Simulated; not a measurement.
# What PBE and CCSD(T) cost for Al2Si2

Al2Si2 has 4 atoms, and is taken here with a charge of −1 and with spin multiplicity 2. A run at the CCSD(T)/def2-TZVPD level (172 basis functions) took 35 s, on 4 threads of an Arm Neoverse V2, building on an earlier run. Every run below took under a minute.

Neighbour distances: Al–Si 2.48 Å, Al–Al 2.42 Å. Single points, run with an electronic-structure code. Settings: def2-TZVPD (172 functions); unrestricted; no search from other starts; started from an earlier run. Each one ran with 4 threads of an Arm Neoverse V2.

| Method | Energy (hartree) | Correlation energy (hartree) | Wall time | Notes |
| --- | --- | --- | --- | --- |
| PBE-D4 | −1063.31228 | – | 7.5 s |  |
| r²SCAN-D4 | −1063.75014 | – | 23 s |  |
| PBE0-D4 | −1063.39055 | – | 16 s |  |
| CCSD(T) | −1062.07278 | −0.40931 | 35 s | 20 frozen orbitals |

No ratio to PBE-D4 is drawn for r²SCAN-D4, PBE0-D4 or CCSD(T), because of different settings or a start from an earlier run. ⟨S²⟩ of the unrestricted determinant reaches 1.77, against 0.75 for a pure spin state. The T1 diagnostic reaches 0.083, so coupled cluster is less dependable here than usual.

The CCSD(T) run was launched with `dft run in.yaml --threads 4 --pin off --events-out ev --progress --plain --max-ram 3916MiB`.

Each time is the wall time of a single run on a host shared with other jobs, which makes it rough. The program was a development build of December 2026, and later builds may differ in speed. The results hold for the settings shown, and need not be converged.
